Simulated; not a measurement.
# FeC63: results and run times by method

The system is a supercell of composition FeC63 with a charge of +1 per cell. A run at the HSE06 level (64 atoms, 1×1×1 shifted k mesh) finished in 2.7 min, on 7 threads of an Arm Neoverse V2. Every run below took under five minutes.

Cell: 64 atoms, edges of 7.108 Å, angles of 90°, 5.61 Å³ per atom. Single points with forces, populations and analysis of states, run with an electronic-structure code. Settings: a 1×1×1 shifted k mesh; spin-polarised; symmetry off. Each run used 7 threads of an Arm Neoverse V2.
- r²SCAN (plane waves to 500 eV with PAW): 35 s; gap 0.84 eV, largest force 0.295 eV/Å, net moment 1.00 μB
- HSE06 (plane waves to 420 eV with PAW): 2.7 min; largest force 0.272 eV/Å

No ratio is drawn from the two times, since the runs differ in settings. At one k point in this cell, the results of HSE06 may be off.

The HSE06 run was launched with `dft run in.yaml --threads 7 --pin off --max-ram 13300MiB --runs-dir r --events-out ev --progress --plain`.

Each time is the wall time of a single run on a shared host, where other jobs can slow it. The program was a development build of December 2026, and later builds may differ in speed. With spin, its times can include a search for a lower state. Gaps lie between the cell's highest filled and lowest empty level on the k mesh. The 1×1×1 mesh is coarse, and a denser one would cost more. Results belong to these settings; their convergence is not shown here.
